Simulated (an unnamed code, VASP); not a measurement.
# How long does HSE06 take for Mg9Zn7O16?

The system is a periodic cell of composition Mg9Zn7O16. A run at the HSE06 level (96 atoms, 1×1×1 k mesh) needed 81 s in the unnamed code, on one NVIDIA H100 GPU and 4 threads of an AMD EPYC 7R13 (Zen 3).

Cell: 96 atoms, space group P1, edges of 9.775, 11.297 and 10.289 Å, angles of 90°, 11.84 Å³ per atom. Single point with forces, populations and analysis of states, computed with the unnamed code. Settings: plane waves to 420 eV with PAW; a 1×1×1 k mesh; no spin polarisation. HSE06 took 81 s on one NVIDIA H100 GPU and 4 threads of an AMD EPYC 7R13 (Zen 3). Result: gap 3.82 eV, largest force 0.186 eV/Å.

The cell is the same as above. Single point with forces and stress, computed with VASP 6.6.1. Settings: plane waves to 700 eV with PAW (Mg, O, Zn); a 1×1×1 shifted k mesh; no spin polarisation; symmetry off; PBEsol. Result: gap 2.79 eV, pressure 0.1 GPa, largest force 0.082 eV/Å.

A busy host probably lengthened the run of PBEsol.

The HSE06 run was launched with `dft run in.yaml --threads 4 --pin off --max-ram 42750MiB --runs-dir r --events-out ev --progress --plain --backend cuda --devices 0, --max-vram 37GiB`.

Times are wall-clock times, each measured once on a host shared with other jobs, which makes it rough. Other jobs may have used the GPU too. The times of the unnamed code are those of a development build of December 2026. Gaps are read on the k mesh, which can miss the band edges. The results hold for the settings shown, and need not be converged.
